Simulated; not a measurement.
# C2BSe at 2 levels of theory: results, times and hardware

C2BSe (SMILES [B]1[C]2[C][Se]12) has 4 atoms, and is taken here as neutral and with spin multiplicity 2. A run at the r²SCAN-D4/def2-SVP level (74 basis functions) took 4.8 s, on 1 thread of an Arm Neoverse V1. Every run below took under ten seconds.

Neighbour distances: C–Se 2.13 to 2.33 Å, B–Se 1.90 Å, C–C 1.28 Å, B–C 1.47 Å. Single points, run with an electronic-structure code. Settings: unrestricted. Each run used 1 thread of an Arm Neoverse V1.
- r²SCAN-D4 (def2-SVP, 74 functions; no search from other starts): 4.8 s; energy −2501.94900 hartree
- HF (STO-3G, 33 functions): 0.72 s; energy −2472.47883 hartree

No ratio is drawn from the two times, since the runs differ in settings.

The r²SCAN-D4/def2-SVP run was launched with `dft run input.yaml --threads 1 --pin off --max-ram 2610MiB --events-out events.jsonl --progress --plain --runs-dir runs`.

Times are wall-clock times, each measured once on a shared host, where other jobs can slow it. The program was a development build of December 2026, and later builds may differ in speed. Unless noted, its times include a search for a lower state from other starts. The results hold for the settings shown, and need not be converged.
